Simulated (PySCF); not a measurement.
# C5H8N2O at 3 levels of theory: results, times and hardware

C5H8N2O (SMILES COCn1ccnc1) has 16 atoms, and is taken here as neutral and with spin multiplicity 1. A TDDFT calculation at the PBE0/def2-SVPD level (227 basis functions) finished in 57 s in PySCF, on 1 thread of an Arm Neoverse V2.

Neighbour distances: C–O 1.40 to 1.41 Å, C–N 1.30 to 1.44 Å, C–C 1.36 Å, C–H 1.07 to 1.10 Å. TDDFT calculations with polarisability, computed with PySCF 2.14.0 (with in-house routines). Settings: def2-SVPD (227 functions); density fitting. Each run used 1 thread of an Arm Neoverse V2.
- revPBE (3 singlets; continuum solvent, chloroform): 20 s; lowest singlet excitation 5.69 eV, HOMO–LUMO gap 5.09 eV
- LC-ωPBE (1 singlet and 2 triplets): 42 s; lowest singlet excitation 6.65 eV, HOMO–LUMO gap 11.55 eV
- PBE0 (1 singlet and 5 triplets; Tamm–Dancoff): 57 s; lowest singlet excitation 6.26 eV, HOMO–LUMO gap 7.01 eV

No ratio to revPBE is drawn for LC-ωPBE or PBE0, since the runs differ in settings.

Times are wall-clock times, each measured once on a host shared with other jobs, which makes it rough. The results hold for the settings shown, and need not be converged.
